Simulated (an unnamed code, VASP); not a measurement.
# The cost of calculations on ZrSnI6

The system is a crystal of composition ZrSnI6. A relaxation of cell and atoms at the r²SCAN+rVV10 level (8 atoms, 4×4×4 k mesh) needed 52 min in VASP, with 1 MPI rank on an AMD EPYC (Zen 5).

Starting cell: 8 atoms, space group Fm-3m, edges of 8.388 Å, angles of 60°, 52.17 Å³ per atom. Relaxation of cell and atoms, computed with VASP 6.6.1. Settings: plane waves to 550 eV with PAW (I, Sn_d, Zr_sv); a 4×4×4 k mesh; no spin polarisation. r²SCAN+rVV10 took 52 min with 1 MPI rank on an AMD EPYC (Zen 5). Result: relaxed volume 53.11 Å³/atom, gap 1.83 eV.

The time of r²SCAN+rVV10 includes a first relaxation with PBE, which took 8.3 min.

Starting cell: 8 atoms, space group Fm-3m, edges of 7.960 Å, angles of 60°, 44.58 Å³ per atom. Relaxation of cell and atoms, run with the unnamed code. Settings: plane waves to 420 eV with PAW; a 4×4×4 k mesh; no spin polarisation; PBEsol. Result: relaxed volume 52.17 Å³/atom, gap 1.50 eV.

Each step of the r²SCAN+rVV10 run was launched with `mpirun -np 1 vasp_std > vasp.out`.

Times are wall-clock times, each measured once on a host shared with other jobs, which makes it rough. The unnamed code was a development build of December 2026. Gaps are read on the k mesh, which can miss the band edges. Results belong to these settings; their convergence is not shown here.
